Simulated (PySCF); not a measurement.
# What OPBE and PBE0 cost for C4H12BNO

C4H12BNO (SMILES CCC(C)OBN) has 19 atoms, and is taken here as neutral and with spin multiplicity 1. An NMR calculation at the PBE0/pcSseg-1 level (179 basis functions) finished in 46 s in PySCF, on 1 thread of an Intel Xeon Platinum 8259CL (Cascade Lake). Every run below took under a minute.

Neighbour distances include: C–O 1.41 Å, B–O 1.35 Å, C–C 1.52 to 1.53 Å, B–N 1.40 Å. NMR calculations with field gradients, computed with PySCF 2.14.0 (with in-house routines). Settings: pcSseg-1 (179 functions); density fitting. Each run used 1 thread of an Intel Xeon Platinum 8259CL (Cascade Lake).
- OPBE: 58 s; mean C shielding 151.2 ppm, mean H shielding 29.70 ppm, HOMO–LUMO gap 6.72 eV
- PBE0 (also fields on a grid): 46 s; mean C shielding 149.9 ppm, mean H shielding 29.78 ppm, HOMO–LUMO gap 8.82 eV

No ratio is drawn from the two times, since the runs differ in settings.

Times are wall-clock times, each measured once on a host shared with other jobs, which makes it rough. Results belong to these settings; their convergence is not shown here.
